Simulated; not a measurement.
# B2SiNH6Cl at 8 levels of theory: results, times and hardware

B2SiNH6Cl (SMILES BB(Cl)N[SiH3]) has 11 atoms, and is taken here as neutral and with spin multiplicity 1. A run at the CCSD(T)/def2-TZVPP level (261 basis functions) took 4.1 min, on 4 threads of an Arm Neoverse N1. Every run below took under five minutes.

Neighbour distances include: B–Cl 1.80 Å, Si–N 1.75 Å, B–N 1.40 Å, B–B 1.67 Å. Single points, computed with an electronic-structure code. Each run used 4 threads of an Arm Neoverse N1.

| Method | Basis | Energy (hartree) | Correlation energy (hartree) | HOMO–LUMO gap (eV) | Dipole (D) | Wall time | Notes |
| --- | --- | --- | --- | --- | --- | --- | --- |
| PBE-D4 | def2-TZVPP (261 functions) | −857.38481 | – | 3.97 | 2.11 | 4.7 s | also forces |
| r²SCAN-D4 | def2-TZVPP (261 functions) | −857.75728 | – | 4.63 | 2.19 | 9.5 s | also forces |
| PBE0-D4 | def2-TZVPP (261 functions) | −857.47277 | – | 6.28 | – | 6.0 s |  |
| ωB97M-V | def2-TZVPP (261 functions) | −857.78155 | – | 10.43 | 2.24 | 21 s | also forces |
| ωB97X-V | def2-TZVPP (261 functions) | −857.74119 | – | 10.88 | – | 15 s |  |
| B2PLYP | def2-TZVPP (261 functions) | −857.53236 | – | – | – | 11 s | 13 frozen orbitals |
| MP2 | def2-QZVPP (491 functions) | −856.68877 | −0.77440 | – | – | 41 s | 13 frozen orbitals |
| CCSD(T) | def2-TZVPP (261 functions) | −856.69799 | −0.81059 | – | – | 4.1 min | 13 frozen orbitals |

At the same numerical settings on the same kind of machine, r²SCAN-D4/def2-TZVPP took about 2.0 times as long as PBE-D4/def2-TZVPP, and ωB97M-V/def2-TZVPP about 4.5 times. No ratio to PBE-D4/def2-TZVPP is drawn for the other higher levels, since the runs differ in settings.

The CCSD(T)/def2-TZVPP run was launched with `dft run in.yaml --threads 4 --pin off --events-out ev --progress --plain --max-ram 10444MiB`.

Each time is the wall time of a single run on a shared host, where other jobs can slow it. The times of the program are those of a development build of December 2026. Unless noted, its times include a search for a lower state from other starts. Results belong to these settings; their convergence is not shown here.
